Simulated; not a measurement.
# What PBEsol and HSE06 cost for Zn8Ge3Si5P16

The system is a periodic cell of composition Zn8Ge3Si5P16. A run at the HSE06 level (64 atoms, 1×1×1 k mesh) took 7.6 min, on 7 threads of an Arm Neoverse V2.

Starting cell: 64 atoms, space group P1, edges of 10.759, 10.759 and 10.545 Å, angles of 90°, 19.07 Å³ per atom. Relaxation of the atoms and part of the cell, run with an electronic-structure code. Further output: populations. Settings: plane waves to 420 eV with PAW; a 1×1×1 shifted k mesh; no spin polarisation; symmetry off. PBEsol took 3.0 min on 7 threads of an Arm Neoverse V2. Result: relaxed volume 19.07 Å³/atom, gap 1.68 eV.

Another cell: 64 atoms, edges of 10.761, 10.760 and 10.540 Å, angles of 90°, 19.07 Å³ per atom. Single point with forces, populations and analysis of states, run with an electronic-structure code. Settings: plane waves to 420 eV with PAW; a 1×1×1 k mesh; no spin polarisation. HSE06 took 7.6 min on 7 threads of an Arm Neoverse V2. Result: gap 1.98 eV, largest force 0.540 eV/Å.

The forces show that the atoms are well away from equilibrium.

Each time is the wall time of a single run on a host shared with other jobs, which makes it rough. The program was a development build of December 2026, and later builds may differ in speed. Gaps are read on the k mesh, which can miss the band edges. The results hold for the settings shown, and need not be converged.
